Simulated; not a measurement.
# Li12Pt at 7 levels of theory: results, times and hardware

Li12Pt has 13 atoms, and is taken here as neutral and with spin multiplicity 1. A run at the CCSD(T)/def2-SVP level (140 basis functions) needed 5.4 min, on 4 threads of an Arm Neoverse V1, building on an earlier run.

Neighbour distances: Li–Pt 2.66 to 2.88 Å, Li–Li 2.78 to 3.08 Å. Single points, computed with an electronic-structure code. Settings: no search from other starts; core potential; started from an earlier run. Each run used 4 threads of an Arm Neoverse V1.

| Method | Basis | Energy (hartree) | Correlation energy (hartree) | HOMO–LUMO gap (eV) | Wall time | Notes |
| --- | --- | --- | --- | --- | --- | --- |
| PBE-D4 | def2-TZVP (208 functions) | −209.56886 | – | – | 12 s |  |
| r²SCAN-D4 | def2-TZVP (208 functions) | −209.76799 | – | 0.04 | 26 s |  |
| PBE0-D4 | def2-TZVP (208 functions) | −209.53852 | – | 0.81 | 17 s |  |
| ωB97M-V | def2-TZVP (208 functions) | −209.54475 | – | 2.93 | 50 s | also forces |
| B2PLYP | def2-TZVP (208 functions) | −209.48020 | – | – | 19 s | no frozen orbitals |
| MP2 | def2-TZVP (208 functions) | −209.00530 | −1.15489 | – | 13 s | no frozen orbitals |
| CCSD(T) | def2-SVP (140 functions) | −208.47368 | −0.72674 | – | 5.4 min | no frozen orbitals |

No ratio to PBE-D4/def2-TZVP is drawn for the higher levels, because of different settings or a start from an earlier run.

The CCSD(T)/def2-SVP run was launched with `dft run in.yaml --threads 4 --pin off --events-out ev --progress --plain --max-ram 4787MiB`.

Times are wall-clock times, each measured once on a shared host, where other jobs can slow it. The program was a development build of December 2026, and later builds may differ in speed. The results hold for the settings shown, and need not be converged.
